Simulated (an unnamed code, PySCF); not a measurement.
How long does CCSD(T) take for C6H10?

C6H10 has 16 atoms, and is taken here as neutral and with spin multiplicity 1. A run at the CCSD(T)/def2-SVP level (134 basis functions) finished in 18 s in the unnamed code, on 4 threads of an Arm Neoverse V1.

Neighbour distances: C–C 1.32 to 1.55 Å, C–H 1.08 to 1.09 Å. Single points, run with the unnamed code. Settings: def2-TZVPPD. Each one ran with 8 threads of an AMD EPYC (Zen 3).

Method     Energy (hartree)  Wall time  Notes
LDA        −232.47716        7.4 s
PBE-D4     −234.37812        8.4 s
r²SCAN-D4  −234.54778        13 s
B3LYP-D4   −234.72382        16 s
PBE0-D4    −234.41496        12 s
ωB97M-V    −234.57043        33 s
B2PLYP     −234.46971        42 s       6 frozen orbitals

At the same numerical settings on the same kind of machine, r²SCAN-D4 took about 1.5 times as long as PBE-D4, ωB97M-V about 3.9 times and B2PLYP about 5.1 times.

Another geometry was used too. Neighbour distances: C–C 1.33 to 1.56 Å, C–H 1.09 to 1.11 Å. Single points, run with the unnamed code. Each one ran with 4 threads of an Arm Neoverse V1.

Method   Basis                       Energy (hartree)  Correlation energy (hartree)  Wall time  Notes
MP2      def2-TZVPP (326 functions)  −234.07132        −1.00797                      6.6 s      6 frozen orbitals
CCSD(T)  def2-SVP (134 functions)    −233.74159        −0.92932                      18 s       6 frozen orbitals

No cost ratio is given, since the runs differ in settings.

Another geometry was used too. Neighbour distances: C–C 1.32 to 1.54 Å, C–H 1.08 to 1.09 Å. NMR calculations, computed with PySCF 2.14.0 (with in-house routines). Settings: density fitting. Each run used 1 thread of an Intel Xeon 6975P-C (Granite Rapids).

Method  Basis                        Mean C shielding (ppm)  Mean H shielding (ppm)  HOMO–LUMO gap (eV)  Notes
OPBE    Sadlej pVTZ (234 functions)  132.8                   29.27                   5.00
PBE0    pcSseg-1 (152 functions)     121.3                   29.10                   7.33                also field gradients and fields on a grid

The CCSD(T)/def2-SVP run was launched with:
    dft run input.yaml --threads 4 --pin off --max-ram 8700MiB --events-out events.jsonl --progress --plain --runs-dir runs

Each time is the wall time of a single run on a shared host, where other jobs can slow it. The times of the unnamed code are those of a development build of December 2026. Unless noted, its times include a search for a lower state from other starts. Results belong to these settings; their convergence is not shown here.
